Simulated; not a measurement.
# Timings for Sr4S5: PBE, RPA@PBE and more

Sr4S5 has 9 atoms, and is taken here as neutral and with spin multiplicity 1. A run at the RPA@PBE/def2-TZVP level (317 basis functions) took 22 s, on 4 threads of an Arm Neoverse V1, building on an earlier run.

Neighbour distances: Sr–Sr 3.74 to 3.97 Å, Sr–S 2.76 to 3.03 Å, S–S 2.16 Å. Single points, run with an electronic-structure code. Settings: no search from other starts; core potential.

| Method | Basis | Energy (hartree) | Correlation energy (hartree) | HOMO–LUMO gap (eV) | Wall time | Hardware | Notes |
| --- | --- | --- | --- | --- | --- | --- | --- |
| LDA | def2-TZVP (317 functions) | −2107.23386 | – | 2.31 | 4.8 s | 4 threads, Arm Neoverse V1 | started from an earlier run |
| PBE-D4 | def2-TZVP (317 functions) | −2113.61771 | – | 2.35 | 7.5 s | 4 threads, Arm Neoverse V2 | started from an earlier run |
| r²SCAN-D4 | def2-TZVP (317 functions) | −2114.39554 | – | 2.79 | 21 s | 4 threads, Arm Neoverse V1 | started from an earlier run |
| HF | def2-TZVPD (362 functions) | −2109.70931 | – | – | 11 s | 4 threads, Arm Neoverse V2 |  |
| BHLYP-D4 | def2-TZVP (317 functions) | −2114.24202 | – | 5.29 | 18 s | 4 threads, Arm Neoverse V1 | started from an earlier run |
| PBE0-D4 | def2-TZVP (317 functions) | −2113.75323 | – | 4.02 | 22 s | 4 threads, Arm Neoverse V1 | started from an earlier run |
| ωB97M-V | def2-TZVP (317 functions) | −2114.11175 | – | 6.72 | 52 s | 4 threads, Arm Neoverse V1 | started from an earlier run |
| MP2 | def2-TZVP (317 functions) | −2111.25460 | −1.55111 | – | 15 s | 4 threads, Arm Neoverse V1 | 25 frozen orbitals; started from an earlier run |
| RPA@PBE | def2-TZVP (317 functions) | −2112.01036 | −2.41797 | – | 22 s | 4 threads, Arm Neoverse V1 | 25 frozen orbitals; started from an earlier run |

No ratio to PBE-D4/def2-TZVP is drawn for the higher levels, since the runs differ in hardware.

The RPA@PBE/def2-TZVP run was launched with `dft run in.yaml --threads 4 --pin off --events-out ev --progress --plain --max-ram 4787MiB`.

Each time is the wall time of a single run on a host shared with other jobs, which makes it rough. The program was a development build of December 2026, and later builds may differ in speed. The results hold for the settings shown, and need not be converged.
